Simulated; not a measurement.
# CuSe2 at 6 levels of theory: results, times and hardware

CuSe2 has 3 atoms, and is taken here with a charge of +1 and with spin multiplicity 1. A run at the CCSD(T)/def2-TZVPP level (160 basis functions) took 25 s, on 4 threads of an Arm Neoverse V1, building on an earlier run. Every run below took under a minute.

Neighbour distances: Se–Se 2.26 Å, Cu–Se 2.34 Å. Single points, computed with an electronic-structure code. Settings: no search from other starts; started from an earlier run. Hardware for each run: 4 threads of an Arm Neoverse V1.

| Method | Basis | Energy (hartree) | Correlation energy (hartree) | HOMO–LUMO gap (eV) | Wall time | Notes |
| --- | --- | --- | --- | --- | --- | --- |
| PBE-D4 | def2-TZVP (141 functions) | −6442.41836 | – | – | 4.0 s | also forces |
| r²SCAN-D4 | def2-TZVP (141 functions) | −6443.32954 | – | – | 18 s |  |
| LC-ωPBE | def2-TZVP (141 functions) | −6442.47147 | – | 5.91 | 5.0 s |  |
| PBE0-D4 | def2-TZVP (141 functions) | −6442.55436 | – | 1.35 | 5.5 s |  |
| PBE-QIDH | def2-TZVP (141 functions) | −6441.62991 | – | – | 5.5 s | 27 frozen orbitals |
| CCSD(T) | def2-TZVPP (160 functions) | −6439.37548 | −1.00823 | – | 25 s | 27 frozen orbitals |

No ratio to PBE-D4/def2-TZVP is drawn for the higher levels, since the runs differ in settings.

The CCSD(T)/def2-TZVPP run was launched with `dft run in.yaml --threads 4 --pin off --events-out ev --progress --plain --max-ram 3916MiB`.

Times are wall-clock times, each measured once on a host shared with other jobs, which makes it rough. The times of the program are those of a development build of December 2026. The results hold for the settings shown, and need not be converged.
